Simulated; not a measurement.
The cost of calculations on BSiHO

BSiHO has 4 atoms, and is taken here with a charge of +1 and with spin multiplicity 4, which need not be its ground state. A run at the CCSDT(Q)/cc-pVDZ level (51 basis functions) needed 83 s, on 1 thread of an Arm Neoverse V1. Every run below took under five minutes.

Neighbour distances: Si–O 1.52 Å, B–Si 1.96 Å, Si–H 1.49 Å. Single points, run with an electronic-structure code. Settings: unrestricted.

Method    Basis                       Energy (hartree)  Correlation energy (hartree)  Wall time  Hardware                                            Notes
LDA       cc-pVDZ (51 functions)      −387.60124        –                             2.7 s      1 thread, Arm Neoverse V1
PBE       cc-pVDZ (51 functions)      −389.33863        –                             6.5 s      1 thread, Arm Neoverse V1
r²SCAN    cc-pVDZ (51 functions)      −389.53489        –                             8.0 s      1 thread, Arm Neoverse V1
HF        cc-pVDZ (51 functions)      −388.59973        –                             1.8 s      1 thread, Arm Neoverse V1
B3LYP     cc-pVDZ (51 functions)      −389.62628        –                             2.5 s      1 thread, Arm Neoverse V1
PBE0      cc-pVDZ (51 functions)      −389.36936        –                             2.5 s      1 thread, Arm Neoverse V1
ωB97M-V   cc-pVDZ (51 functions)      −389.55086        –                             12 s       1 thread, Arm Neoverse V1
B2PLYP    cc-pVDZ (51 functions)      −389.38942        –                             5.5 s      1 thread, Arm Neoverse V1                           7 frozen orbitals
MP2       cc-pVDZ (51 functions)      −388.84890        −0.24917                      2.8 s      1 thread, Arm Neoverse V1                           no frozen orbitals; also forces
RPA@PBE   cc-pVDZ (51 functions)      −389.03365        −0.48861                      8.5 s      1 thread, Arm Neoverse V1                           7 frozen orbitals
CCSD(T)   cc-pVDZ (51 functions)      −388.88516        −0.28543                      10 s       1 thread, Arm Neoverse V1                           7 frozen orbitals
CCSD(T)   def2-TZVPP (118 functions)  −389.01582        −0.35482                      14 s       1 × NVIDIA H100 + 2 threads, AMD EPYC 7R13 (Zen 3)  7 frozen orbitals
CCSDT(Q)  cc-pVDZ (51 functions)      −388.88779        −0.28806                      83 s       1 thread, Arm Neoverse V1                           7 frozen orbitals

No ratio to PBE/cc-pVDZ is drawn for the higher levels, because of different hardware or settings or searches for a lower state. CCSDT(Q)/cc-pVDZ lies 2.63 millihartree below CCSD(T)/cc-pVDZ.

The CCSDT(Q)/cc-pVDZ run was launched with:
    dft run in.yaml --threads 1 --pin off --events-out ev --progress --plain --max-ram 2393MiB

Times are wall-clock times, each measured once on a shared host, where other jobs can slow it. Other jobs may have used the GPU too. The program was a development build of December 2026, and later builds may differ in speed. Unless noted, its times include a search for a lower state from other starts. The results hold for the settings shown, and need not be converged.
